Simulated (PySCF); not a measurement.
How long does B3LYP take for C9H7N3O2?

C9H7N3O2 (SMILES C=Cn1ncc2cc([N+](=O)[O-])ccc21) has 21 atoms, and is taken here as neutral and with spin multiplicity 1. An NMR calculation at the B3LYP/pcSseg-1 level (273 basis functions) took 52 s in PySCF, on 1 thread of an AMD EPYC 9R14 (Zen 4).

Neighbour distances include: N–O 1.21 Å, N–N 1.35 Å, C–N 1.30 to 1.44 Å, C–C 1.32 to 1.42 Å. NMR calculations, computed with PySCF 2.14.0 (with in-house routines). Settings: pcSseg-1 (273 functions); density fitting. Each one ran with 1 thread of an AMD EPYC 9R14 (Zen 4).

Method  Mean C shielding (ppm)  Mean H shielding (ppm)  HOMO–LUMO gap (eV)  Wall time
PBE     54.7                    24.11                   2.74                2.3 min
B3LYP   50.8                    24.27                   4.07                52 s
PBE0    56.5                    24.02                   4.46                2.1 min

No ratio to PBE is drawn for B3LYP or PBE0, because of possibly different loads on the hosts. A busy host probably lengthened the runs of PBE and PBE0.

Each time is the wall time of a single run on a shared host, where other jobs can slow it. The results hold for the settings shown, and need not be converged.
